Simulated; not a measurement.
# AlSi2H5F2 at 2 levels of theory: results, times and hardware

AlSi2H5F2 (SMILES [F][AlH][SiH](F)[SiH3]) has 10 atoms, and is taken here as neutral and with spin multiplicity 1. A run at the r²SCAN-D4/def2-SVP level (107 basis functions) finished in 1.3 s, on 1 thread of an AMD EPYC 9R45 (Zen 5). Every run below took under ten seconds.

Neighbour distances include: Si–Si 2.34 Å, Al–Si 2.43 Å, Si–F 1.64 Å, Al–F 1.65 Å. Single points, computed with an electronic-structure code. Each one ran with 1 thread of an AMD EPYC 9R45 (Zen 5).

| Method | Basis | Energy (hartree) | HOMO–LUMO gap (eV) | Wall time | Notes |
| --- | --- | --- | --- | --- | --- |
| r²SCAN-D4 | def2-SVP (107 functions) | −1023.62194 | 4.22 | 1.3 s | no search from other starts |
| HF | STO-3G (42 functions) | −1009.27069 | – | 0.16 s |  |

No ratio is drawn from the two times, since the runs differ in settings.

The r²SCAN-D4/def2-SVP run was launched with `dft run input.yaml --threads 1 --pin off --max-ram 2610MiB --events-out events.jsonl --progress --plain --runs-dir runs`.

Times are wall-clock times, each measured once on a shared host, where other jobs can slow it. The times of the program are those of a development build of December 2026. Unless noted, its times include a search for a lower state from other starts. The results hold for the settings shown, and need not be converged.
